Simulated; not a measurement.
# Timings for ZnHI: HF and r²SCAN

ZnHI has 3 atoms, and is taken here as neutral and with spin multiplicity 1. A run at the r²SCAN-D4/def2-SVP level (62 basis functions) needed 1.7 s, on 1 thread of an Arm Neoverse V1. Every run below took under ten seconds.

Neighbour distances: I–H 1.81 Å, Zn–H 1.71 Å. Single points, computed with an electronic-structure code. Each one ran with 1 thread of an Arm Neoverse V1.
- r²SCAN-D4 (def2-SVP, 62 functions; no search from other starts; core potential): 1.7 s; energy −2077.51509 hartree
- HF (STO-3G, 46 functions): 9.6 s; energy −8608.42127 hartree

No ratio is drawn from the two times, since the runs differ in settings.

The r²SCAN-D4/def2-SVP run was launched with `dft run input.yaml --threads 1 --pin off --max-ram 2610MiB --events-out events.jsonl --progress --plain --runs-dir runs`.

Each time is the wall time of a single run on a host shared with other jobs, which makes it rough. The times of the program are those of a development build of December 2026. Unless noted, its times include a search for a lower state from other starts. The results hold for the settings shown, and need not be converged.
